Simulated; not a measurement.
Timings for Ag2Cl2: PBE, CCSD(T) and more

Ag2Cl2 has 4 atoms, and is taken here with a charge of +1 and with spin multiplicity 4, which need not be its ground state. A run at the CCSD(T)/def2-SVP level (98 basis functions) needed 73 s, on 4 threads of an Arm Neoverse N1, building on an earlier run. Every run below took under five minutes.

Neighbour distances: Ag–Cl 2.54 Å. Single points, run with an electronic-structure code. Settings: unrestricted; no search from other starts. Each one ran with 4 threads of an Arm Neoverse N1.

Method      Basis                      Energy (hartree)  Correlation energy (hartree)  Wall time  Notes
BLYP-D4     def2-TZVP (154 functions)  −1214.02559       –                             6.0 s      core potential; started from an earlier run
PBE-D4      def2-TZVP (154 functions)  −1213.73193       –                             4.6 s      core potential; started from an earlier run
r²SCAN-D4   def2-TZVP (154 functions)  −1214.10822       –                             12 s       core potential; started from an earlier run
HF          STO-3G (72 functions)      −11202.30938      –                             4.0 s
PBE0-D4     def2-TZVP (154 functions)  −1213.74008       –                             11 s       core potential; started from an earlier run
r²SCAN0-D4  def2-TZVP (154 functions)  −1213.99781       –                             57 s       core potential; started from an earlier run
ωB97M-V     def2-TZVP (154 functions)  −1213.85052       –                             81 s       core potential; started from an earlier run
MP2         def2-TZVP (154 functions)  −1212.19244       −1.26617                      20 s       10 frozen orbitals; core potential; started from an earlier run
RPA@PBE     def2-TZVP (154 functions)  −1212.69647       −1.89510                      9.0 s      10 frozen orbitals; core potential; started from an earlier run
CCSD(T)     def2-SVP (98 functions)    −1211.48412       −0.93131                      73 s       10 frozen orbitals; core potential; started from an earlier run

No ratio to PBE-D4/def2-TZVP is drawn for the higher levels, because of different settings or a start from an earlier run.

The CCSD(T)/def2-SVP run was launched with:
    dft run in.yaml --threads 4 --pin off --events-out ev --progress --plain --max-ram 3916MiB

Each time is the wall time of a single run on a shared host, where other jobs can slow it. The times of the program are those of a development build of December 2026. Results belong to these settings; their convergence is not shown here.
